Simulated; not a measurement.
# How long does CCSDT(Q) take for Al2HO?

Al2HO has 4 atoms, and is taken here with a charge of +1 and with spin multiplicity 5, which need not be its ground state. A run at the CCSDT(Q)/cc-pVDZ level (55 basis functions) took 1.7 min, on 1 thread of an Arm Neoverse V2. Every run below took under five minutes.

Neighbour distances: Al–O 1.69 Å, Al–H 1.61 Å. Single points, computed with an electronic-structure code. Settings: cc-pVDZ (55 functions); unrestricted. Hardware for each run: 1 thread of an Arm Neoverse V2.

| Method | Energy (hartree) | Correlation energy (hartree) | Wall time | Notes |
| --- | --- | --- | --- | --- |
| LDA | −557.55080 | – | 5.5 s |  |
| PBE | −559.85902 | – | 12 s |  |
| r²SCAN | −560.13002 | – | 30 s |  |
| HF | −558.90705 | – | 4.1 s |  |
| B3LYP | −560.24017 | – | 10 s |  |
| PBE0 | −559.89573 | – | 8.0 s |  |
| ωB97M-V | −560.12892 | – | 18 s |  |
| B2PLYP | −559.89300 | – | 12 s | 11 frozen orbitals |
| RPA@PBE | −559.27610 | −0.45188 | 15 s | 11 frozen orbitals |
| CCSD(T) | −559.13011 | −0.24824 | 30 s | 11 frozen orbitals |
| CCSDT(Q) | −559.13404 | −0.25216 | 1.7 min | 11 frozen orbitals |

No ratio to PBE is drawn for the higher levels, because of searches for a lower state. Some correlated runs don't start from the lowest Hartree–Fock determinant. CCSDT(Q) lies 3.93 millihartree below CCSD(T). The T1 diagnostic reaches 0.098, so coupled cluster is less dependable here than usual.

The CCSDT(Q) run was launched with `dft run in.yaml --threads 1 --pin off --events-out ev --progress --plain --max-ram 2393MiB`.

Times are wall-clock times, each measured once on a host shared with other jobs, which makes it rough. The times of the program are those of a development build of December 2026. Unless noted, its times include a search for a lower state from other starts. The results hold for the settings shown, and need not be converged.
